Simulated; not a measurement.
# Timings for CH4GeSn: HF and r²SCAN

CH4GeSn (SMILES [CH3][Sn]#[GeH]) has 7 atoms, and is taken here as neutral and with spin multiplicity 1. A run at the r²SCAN-D4/def2-SVP level (92 basis functions) needed 1.3 s, on 2 threads of an Intel Xeon at 2.7 GHz. Every run below took under ten seconds.

Neighbour distances: Sn–Ge 2.68 Å, Sn–C 2.26 Å, Ge–H 1.63 Å, C–H 1.09 Å. Single points, computed with an electronic-structure code. Each run used 2 threads of an Intel Xeon at 2.7 GHz.

| Method | Basis | Energy (hartree) | Wall time | Notes |
| --- | --- | --- | --- | --- |
| r²SCAN-D4 | def2-SVP (92 functions) | −2331.51666 | 1.3 s | no search from other starts; core potential |
| HF | STO-3G (54 functions) | −8054.68575 | 0.73 s |  |

No cost ratio is given, since the runs differ in settings.

The r²SCAN-D4/def2-SVP run was launched with `dft run input.yaml --threads 2 --pin off --max-ram 4350MiB --events-out events.jsonl --progress --plain --runs-dir runs`.

Each time is the wall time of a single run on a shared host, where other jobs can slow it. The program was a development build of December 2026, and later builds may differ in speed. Unless noted, its times include a search for a lower state from other starts. Results belong to these settings; their convergence is not shown here.
